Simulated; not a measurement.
# The cost of calculations on BPH5O2F

BPH5O2F has 10 atoms, and is taken here as neutral and with spin multiplicity 1. A geometry optimisation at the PBE0/def2-SVP level (99 basis functions) needed 16 s, on 2 threads of an Arm Neoverse V2. Every run below took under a minute.

Neighbour distances at the start include: B–P 1.92 Å, B–O 1.36 Å, P–H 1.43 Å, F–H 0.93 Å. No bond of normal length joins BPH4O2 and HF, which come within 2.22 Å. Geometry optimisation, run with an electronic-structure code. Settings: def2-SVP (99 functions). PBE0 took 16 s on 2 threads of an Arm Neoverse V2. Result: energy −618.86152 hartree, dipole 2.62 D.

Neighbour distances at the start include: B–P 1.93 Å, B–O 1.37 Å, P–H 1.44 Å, F–H 0.94 Å. No bond of normal length joins BPH4O2 and HF, which come within 2.21 Å. Geometry optimisation, run with an electronic-structure code. Settings: def2-SVP (99 functions). BLYP-D4 took 6.6 s on 2 threads of an Intel Xeon 6975P-C (Granite Rapids). Result: energy −619.23226 hartree, dipole 2.48 D.

The PBE0 run was launched with `dft run input.yaml --threads 2 --pin off --max-ram 3072MiB --backend cpu --events-out ev --progress --plain --runs-dir out`.

Times are wall-clock times, each measured once on a host shared with other jobs, which makes it rough. The times of the program are those of a development build of December 2026. Unless noted, its times include a search for a lower state from other starts. Results belong to these settings; their convergence is not shown here.
